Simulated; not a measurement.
# How long does CCSD(T) take for C4H8GaN?

C4H8GaN has 14 atoms, and is taken here as neutral and with spin multiplicity 1. A run at the CCSD(T)/def2-SVP level (142 basis functions) needed 74 s, on 2 threads of an AMD EPYC 7R43 (Zen 3).

Neighbour distances include: Ga–N 2.13 Å, Ga–C 1.96 to 2.01 Å, C–N 1.52 Å, C–C 1.22 to 1.43 Å. Single points, computed with an electronic-structure code. Each one ran with 2 threads of an AMD EPYC 7R43 (Zen 3).

| Method | Basis | Energy (hartree) | Correlation energy (hartree) | Wall time | Notes |
| --- | --- | --- | --- | --- | --- |
| MP2 | def2-TZVPP (315 functions) | −2134.92480 | −1.10543 | 25 s | 14 frozen orbitals |
| CCSD(T) | def2-SVP (142 functions) | −2134.33968 | −1.00526 | 74 s | 14 frozen orbitals |

No cost ratio is given, since the runs differ in settings.

Another geometry was used too. Neighbour distances include: Ga–N 2.19 Å, Ga–C 2.02 to 2.04 Å, C–N 1.52 Å, C–C 1.20 to 1.43 Å. Single point, run with an electronic-structure code. Settings: def2-SVP (142 functions); no search from other starts. r²SCAN-D4 took 3.9 s on 2 threads of an AMD EPYC 7R43 (Zen 3). Result: energy −2136.21658 hartree, HOMO–LUMO gap 5.06 eV.

The CCSD(T)/def2-SVP run was launched with `dft run input.yaml --threads 2 --pin off --max-ram 5220MiB --events-out events.jsonl --progress --plain --runs-dir runs`.

Each time is the wall time of a single run on a host shared with other jobs, which makes it rough. The times of the program are those of a development build of December 2026. Unless noted, its times include a search for a lower state from other starts. Results belong to these settings; their convergence is not shown here.
